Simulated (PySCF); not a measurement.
# Timings for C6H10O2: LDA, PBE0 and more

C6H10O2 (SMILES O=CC1CCCOC1) has 18 atoms, and is taken here as neutral and with spin multiplicity 1. A TDDFT calculation at the PBE0/def2-SVPD level (246 basis functions) finished in 26 s in PySCF, on 1 thread of an AMD EPYC 9B45 (Zen 5). Every run below took under a minute.

Neighbour distances: C–O 1.20 to 1.41 Å, C–C 1.51 to 1.54 Å, C–H 1.09 to 1.11 Å. TDDFT calculations with polarisability, computed with PySCF 2.14.0 (with in-house routines). Settings: density fitting. Hardware for each run: 1 thread of an AMD EPYC 9B45 (Zen 5).

| Method | Basis | Lowest singlet excitation (eV) | HOMO–LUMO gap (eV) | Wall time | Notes |
| --- | --- | --- | --- | --- | --- |
| LDA | def2-SVP (162 functions) | 3.72 | 3.46 | 13 s | 6 singlets |
| PBE0 | def2-SVPD (246 functions) | 4.10 | 6.32 | 26 s | 6 singlets and 2 triplets |
| WP04 | ANO-RCC-VDZP (162 functions) | 4.31 | 5.30 | 18 s | 1 singlet and 5 triplets; continuum solvent, chloroform |

No ratio to LDA/def2-SVP is drawn for PBE0/def2-SVPD or WP04/ANO-RCC-VDZP, since the runs differ in settings.

Each time is the wall time of a single run on a shared host, where other jobs can slow it. Results belong to these settings; their convergence is not shown here.
